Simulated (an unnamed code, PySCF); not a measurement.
# Timings for C4N4O4Si: PBE, CCSD(T) and more

C4N4O4Si has 13 atoms, and is taken here as neutral and with spin multiplicity 1. A run at the CCSD(T)/def2-TZVPP level (414 basis functions) finished in 26 s in the unnamed code, on one NVIDIA H100 GPU and 2 threads of an AMD EPYC 7R13 (Zen 3), building on an earlier run.

Neighbour distances: Si–N 1.70 Å, C–O 1.17 Å, C–N 1.20 Å. Single points, run with the unnamed code. Settings: no search from other starts.

| Method | Basis | Energy (hartree) | Correlation energy (hartree) | HOMO–LUMO gap (eV) | Wall time | Hardware | Notes |
| --- | --- | --- | --- | --- | --- | --- | --- |
| PBE-D4 | def2-TZVP (409 functions) | −961.48036 | – | – | 2.1 s | 1 × NVIDIA H100 + 2 threads, AMD EPYC 7R13 (Zen 3) | density fitting |
| revPBE-D4 | def2-TZVP (409 functions) | −962.12897 | – | 6.19 | 1.8 s | 1 × NVIDIA H100 + 2 threads, AMD EPYC 7R13 (Zen 3) | density fitting; started from an earlier run |
| r²SCAN-D4 | def2-TZVP (409 functions) | −961.97634 | – | 6.75 | 2.2 s | 1 × NVIDIA H100 + 2 threads, AMD EPYC 7R13 (Zen 3) | density fitting; started from an earlier run |
| HF | STO-3G (69 functions) | −945.58072 | – | 16.74 | 0.71 s | 2 threads, AMD EPYC 7R13 (Zen 3) |  |
| B3LYP-D3(BJ)-ATM | def2-mTZVP (270 functions) | −962.30799 | – | – | 12 s | 2 threads, AMD EPYC 7R13 (Zen 3) | also forces |
| PBE0-D4 | def2-TZVP (409 functions) | −961.47196 | – | 8.52 | 2.2 s | 1 × NVIDIA H100 + 2 threads, AMD EPYC 7R13 (Zen 3) | density fitting; started from an earlier run |
| PBE-QIDH | def2-TZVP (409 functions) | −961.25983 | – | – | 2.8 s | 1 × NVIDIA H100 + 2 threads, AMD EPYC 7R13 (Zen 3) | 17 frozen orbitals; density fitting; started from an earlier run |
| MP2 | def2-TZVP (409 functions) | −960.52119 | −2.34164 | – | 2.1 s | 1 × NVIDIA H100 + 2 threads, AMD EPYC 7R13 (Zen 3) | 17 frozen orbitals; started from an earlier run |
| RPA@PBE | def2-TZVP (409 functions) | −961.52170 | −3.50483 | – | 3.3 s | 1 × NVIDIA H100 + 2 threads, AMD EPYC 7R13 (Zen 3) | 17 frozen orbitals; started from an earlier run |
| CCSD(T) | def2-TZVPP (414 functions) | −960.61454 | −2.43481 | – | 26 s | 1 × NVIDIA H100 + 2 threads, AMD EPYC 7R13 (Zen 3) | 17 frozen orbitals; started from an earlier run |

No ratio to PBE-D4/def2-TZVP is drawn for the higher levels, since the runs differ in hardware or settings.

Another geometry was used too. Neighbour distances: Si–N 1.69 Å, C–O 1.16 Å, C–N 1.20 Å. NMR calculations, run with PySCF 2.14.0 (with in-house routines). Settings: pcSseg-1 (228 functions); density fitting. Hardware for each run: 2 threads of an Intel Xeon Platinum 8259CL (Cascade Lake).

| Method | Mean C shielding (ppm) | HOMO–LUMO gap (eV) | Notes |
| --- | --- | --- | --- |
| KT2 | 70.6 | 6.26 |  |
| PBE0 | 61.8 | 8.62 | also field gradients and fields on a grid |

The CCSD(T)/def2-TZVPP run was launched with `dft run in.yaml --threads 2 --pin off --events-out ev --progress --plain --max-ram 31744MiB --backend cuda --devices 0, --max-vram 18GiB`.

Times are wall-clock times, each measured once on a shared host, where other jobs can slow it. Other jobs may have used the GPU too. The unnamed code was a development build of December 2026, and later builds may differ in speed. The results hold for the settings shown, and need not be converged.
